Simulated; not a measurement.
# How long does HSE06 take for GaSi47C48?

The system is a supercell of composition GaSi47C48 with a charge of −1 per cell. A run at the HSE06 level (96 atoms, 1×1×1 shifted k mesh) needed 21 s, on one NVIDIA H100 GPU and 4 threads of an AMD EPYC 7R13 (Zen 3), building on an earlier run. Every run below took under a minute.

Cell: 96 atoms, edges of 10.718, 10.718 and 10.129 Å, angles of 90°, 90° and 120°, 10.50 Å³ per atom. Single points with forces, computed with an electronic-structure code. Settings: no spin polarisation. Each one ran with one NVIDIA H100 GPU and 4 threads of an AMD EPYC 7R13 (Zen 3).
- PBE (plane waves to 420 eV with PAW; 2×2×2 shifted mesh; started from an earlier run; also populations and analysis of states): 6.5 s; gap 2.62 eV, largest force 0.031 eV/Å
- r²SCAN (plane waves to 500 eV with PAW; 1×1×1 shifted mesh): 2.5 s; gap 3.29 eV, largest force 0.064 eV/Å
- HSE06 (plane waves to 420 eV with PAW; 1×1×1 shifted mesh; started from an earlier run; also populations and analysis of states): 21 s; gap 3.86 eV, largest force 0.047 eV/Å

No ratio to PBE is drawn for r²SCAN or HSE06, since the runs differ in settings.

Each time is the wall time of a single run on a shared host, where other jobs can slow it. Other jobs may have used the GPU too. The program was a development build of December 2026, and later builds may differ in speed. Gaps lie between the cell's highest filled and lowest empty level on the k mesh. Results belong to these settings; their convergence is not shown here.
